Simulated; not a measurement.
CH5Si2: results and run times by method

CH5Si2 has 8 atoms, and is taken here with a charge of +1 and with spin multiplicity 1. A run at the CCSD(T)/def2-TZVPP level (185 basis functions) finished in 22 s, on 2 threads of an Intel Xeon Platinum 8488C (Sapphire Rapids). Every run below took under a minute.

Neighbour distances include: Si–Si 2.13 Å, Si–C 1.76 to 1.77 Å, Si–H 1.48 Å, C–H 1.08 Å. No bond of normal length joins CH3Si2 and H2, which come within 2.41 Å. Single points, run with an electronic-structure code. Settings: def2-TZVPP (185 functions). Each run used 2 threads of an Intel Xeon Platinum 8488C (Sapphire Rapids).

Method     Energy (hartree)  Correlation energy (hartree)  HOMO–LUMO gap (eV)  Wall time  Notes
PBE-D4     −619.37566        –                             –                   1.7 s
r²SCAN-D4  −619.64548        –                             –                   2.9 s
B3LYP-D4   −619.77766        –                             –                   2.7 s
PBE0-D4    −619.43147        –                             6.40                2.8 s
ωB97M-V    −619.65168        –                             –                   7.0 s
CCSD(T)    −618.73672        −0.45250                      –                   22 s       11 frozen orbitals

With matching settings and hardware, r²SCAN-D4 took about 1.8 times as long as PBE-D4, ωB97M-V about 4.2 times and CCSD(T) about 13 times.

The CCSD(T) run was launched with:
    dft run in.yaml --threads 2 --pin off --events-out ev --progress --plain --max-ram 4352MiB

Each time is the wall time of a single run on a shared host, where other jobs can slow it. The times of the program are those of a development build of December 2026. Unless noted, its times include a search for a lower state from other starts. Results belong to these settings; their convergence is not shown here.
